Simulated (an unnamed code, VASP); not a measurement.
# Ga3BAs4 at 4 levels of theory: results, times and hardware

The system is a crystal of composition Ga3BAs4. A run at the HSE06 level (8 atoms, 4×4×2 k mesh) finished in 3.5 min in the unnamed code, on 4 threads of an Intel Xeon Platinum 8259CL (Cascade Lake).

Cell: 8 atoms, space group Cm, edges of 6.666, 6.666 and 6.703 Å, angles of 99.2°, 99.2° and 33.5°, 20.28 Å³ per atom. Single points with forces, stress, bands on a path and fields on a grid, run with the unnamed code. Settings: no spin polarisation. Each one ran with 4 threads of an Intel Xeon Platinum 8259CL (Cascade Lake).

| Method | Basis | k mesh | Gap (eV) | Pressure (GPa) | Largest force (eV/Å) | Wall time |
| --- | --- | --- | --- | --- | --- | --- |
| PBE | PAW, 420 eV | 8×8×4 | 0.38 | 2.7 | 0.198 | 29 s |
| r²SCAN | PAW, 500 eV | 8×8×4 | 0.67 | 0.0 | 0.007 | 46 s |
| HSE06 | PAW, 420 eV | 4×4×2 | 1.13 | 0.3 | 0.157 | 3.5 min |
| PBE0 | PAW, 420 eV | 4×4×2 | 1.79 | 0.1 | 0.136 | 3.4 min |

No ratio to PBE is drawn for r²SCAN, HSE06 or PBE0, since the runs differ in settings.

Starting cell: 8 atoms, space group Cm, edges of 3.894, 6.745 and 6.745 Å, angles of 99.6°, 90° and 106.8°, 20.88 Å³ per atom. Relaxations of cell and atoms, run with VASP 6.6.1. Settings: a 6×6×4 k mesh; no spin polarisation.

| Method | Basis | Relaxed volume (Å³/atom) | Gap (eV) |
| --- | --- | --- | --- |
| PBE | PAW (As, B, Ga_d), 500 eV | 21.02 | 0.21 |
| r²SCAN | PAW (As, B, Ga_d), 550 eV | 20.29 | 0.66 |

The HSE06 run was launched with `dft run input.yaml --threads 4 --pin off --max-ram 6451MiB --backend cpu --events-out ev --progress --plain --runs-dir out`.

Each time is the wall time of a single run on a shared host, where other jobs can slow it. The times of the unnamed code are those of a development build of December 2026. Gaps are read on the k mesh, which can miss the band edges. Results belong to these settings; their convergence is not shown here.
